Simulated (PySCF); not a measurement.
# What ωB97X-D and PBE0 cost for C10H15Cl

C10H15Cl (SMILES ClC12CC3CC(CC(C3)C1)C2) has 26 atoms, and is taken here as neutral and with spin multiplicity 1. An NMR calculation at the PBE0/pcSseg-1 level (269 basis functions) finished in 2.5 min in PySCF, on 2 threads of an Intel Xeon at 2.5 GHz. Every run below took under five minutes.

Neighbour distances: C–Cl 1.81 Å, C–C 1.53 Å, C–H 1.10 Å. NMR calculations, run with PySCF 2.14.0 (with in-house routines). Settings: pcSseg-1 (269 functions); density fitting. Each one ran with 2 threads of an Intel Xeon at 2.5 GHz.
- PBE0 (also field gradients): 2.5 min; mean C shielding 140.8 ppm, mean H shielding 29.51 ppm, HOMO–LUMO gap 8.50 eV
- ωB97X-D: 2.8 min; mean C shielding 141.8 ppm, mean H shielding 29.70 ppm, HOMO–LUMO gap 12.20 eV

No ratio is drawn from the two times, since the runs differ in settings.

Times are wall-clock times, each measured once on a host shared with other jobs, which makes it rough. Results belong to these settings; their convergence is not shown here.
